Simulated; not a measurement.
C2H4FLiSi at 2 levels of theory: results, times and hardware

C2H4FLiSi has 9 atoms, and is taken here as neutral and with spin multiplicity 1. A run at the r²SCAN-D4/def2-SVP level (89 basis functions) needed 3.0 s, on 1 thread of an Arm Neoverse V1.

Neighbour distances include: Si–C 1.86 Å, Li–Si 2.55 Å, C–C 1.21 Å, Li–F 1.56 Å. No bond of normal length joins C2H2FLiSi, H and H, which come within 0.80 Å. Single points, computed with an electronic-structure code. Each run used 1 thread of an Arm Neoverse V1.

Method     Basis                    Energy (hartree)  Wall time  Notes
r²SCAN-D4  def2-SVP (89 functions)  −475.00303        3.0 s      no search from other starts
HF         STO-3G (33 functions)    −467.95055        0.34 s

No ratio is drawn from the two times, since the runs differ in settings.

The r²SCAN-D4/def2-SVP run was launched with:
    dft run input.yaml --threads 1 --pin off --max-ram 2610MiB --events-out events.jsonl --progress --plain --runs-dir runs

Each time is the wall time of a single run on a host shared with other jobs, which makes it rough. The times of the program are those of a development build of December 2026. Unless noted, its times include a search for a lower state from other starts. Results belong to these settings; their convergence is not shown here.
